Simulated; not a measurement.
# The cost of calculations on C8H21GaS

C8H21GaS has 31 atoms, and is taken here as neutral and with spin multiplicity 1. A run at the RPA@PBE/def2-SVP level (267 basis functions) took 22 s, on 4 threads of an Arm Neoverse V1, building on an earlier run. Every run below took under a minute.

Neighbour distances include: Ga–S 2.58 Å, Ga–C 2.02 Å, C–S 1.82 Å, C–C 1.53 to 1.54 Å. Single points, computed with an electronic-structure code. Settings: no search from other starts. Each run used 4 threads of an Arm Neoverse V1.

| Method | Basis | Energy (hartree) | Correlation energy (hartree) | HOMO–LUMO gap (eV) | Wall time | Notes |
| --- | --- | --- | --- | --- | --- | --- |
| PBE-D4 | def2-SVP (267 functions) | −2639.03858 | – | 4.58 | 5.5 s | started from an earlier run |
| r²SCAN-D4 | def2-TZVP (459 functions) | −2640.43734 | – | 4.82 | 21 s | started from an earlier run |
| HF | STO-3G (88 functions) | −2605.57869 | – | 14.07 | 1.0 s |  |
| PBE0-D4 | def2-SVP (267 functions) | −2639.18482 | – | 6.79 | 11 s | started from an earlier run |
| MP2 | def2-SVP (267 functions) | −2636.87546 | −1.53987 | – | 12 s | 22 frozen orbitals; started from an earlier run |
| RPA@PBE | def2-SVP (267 functions) | −2637.79928 | −2.55312 | – | 22 s | 22 frozen orbitals; started from an earlier run |

No ratio to PBE-D4/def2-SVP is drawn for the higher levels, because of different settings or a start from an earlier run.

The RPA@PBE/def2-SVP run was launched with `dft run in.yaml --threads 4 --pin off --events-out ev --progress --plain --max-ram 6963MiB`.

Each time is the wall time of a single run on a shared host, where other jobs can slow it. The program was a development build of December 2026, and later builds may differ in speed. The results hold for the settings shown, and need not be converged.
